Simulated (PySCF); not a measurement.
# C5H11Ge: results and run times by method

C5H11Ge (SMILES [GeH2-][CH]1CCCC1) has 17 atoms, and is taken here with a charge of −1 and with spin multiplicity 1. An NMR calculation at the PBE0/pcseg-1 level (152 basis functions) needed 29 s in PySCF, on 1 thread of an Arm Neoverse N1. Every run below took under a minute.

Neighbour distances: Ge–C 2.06 Å, C–C 1.52 to 1.54 Å, Ge–H 1.68 Å, C–H 1.09 to 1.10 Å. NMR calculations, run with PySCF 2.14.0 (with in-house routines). Settings: density fitting. Each one ran with 1 thread of an Arm Neoverse N1.

| Method | Basis | Mean C shielding (ppm) | Mean H shielding (ppm) | HOMO–LUMO gap (eV) | Wall time | Notes |
| --- | --- | --- | --- | --- | --- | --- |
| BHandHLYP | pcSseg-1 (181 functions) | 150.6 | 30.22 | 7.55 | 43 s | continuum solvent, dichloromethane |
| PBE0 | pcseg-1 (152 functions) | 156.6 | 30.06 | 4.91 | 29 s |  |

No cost ratio is given, since the runs differ in settings.

Times are wall-clock times, each measured once on a shared host, where other jobs can slow it. Results belong to these settings; their convergence is not shown here.
